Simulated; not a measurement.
# Timings for Al32BO48: PBE, HSE06 and more

The system is a supercell of composition Al32BO48. A run at the HSE06 level (81 atoms, 1×1×1 k mesh) finished in 36 s, on one NVIDIA H100 GPU and 4 threads of an AMD EPYC 7R13 (Zen 3), building on an earlier run. Every run below took under a minute.

Cell: 81 atoms, edges of 10.361 Å, angles of 55.3°, 8.65 Å³ per atom. Single points with forces, run with an electronic-structure code. Settings: spin-polarised; total moment held. Each one ran with one NVIDIA H100 GPU and 4 threads of an AMD EPYC 7R13 (Zen 3).
- PBE (plane waves to 420 eV with PAW (an earlier set); 2×2×2 shifted mesh; started from an earlier run; also populations, field gradients and analysis of states): 15 s; gap 1.18 eV, largest force 0.155 eV/Å, net moment 1.00 μB
- r²SCAN (plane waves to 500 eV with PAW (an earlier set); 1×1×1 mesh): 5.1 s; gap 1.78 eV, largest force 0.239 eV/Å, net moment 1.00 μB
- HSE06 (plane waves to 420 eV with PAW (an earlier set); 1×1×1 mesh; started from an earlier run; also populations, field gradients and analysis of states): 36 s; gap 2.44 eV, largest force 0.315 eV/Å, net moment 1.00 μB

No ratio to PBE is drawn for r²SCAN or HSE06, since the runs differ in settings.

Each time is the wall time of a single run on a shared host, where other jobs can slow it. Other jobs may have used the GPU too. The times of the program are those of a development build of December 2026. With spin, its times can include a search for a lower state. Gaps lie between the cell's highest filled and lowest empty level on the k mesh. The 1×1×1 mesh is coarse, and a denser one would cost more. Results belong to these settings; their convergence is not shown here.
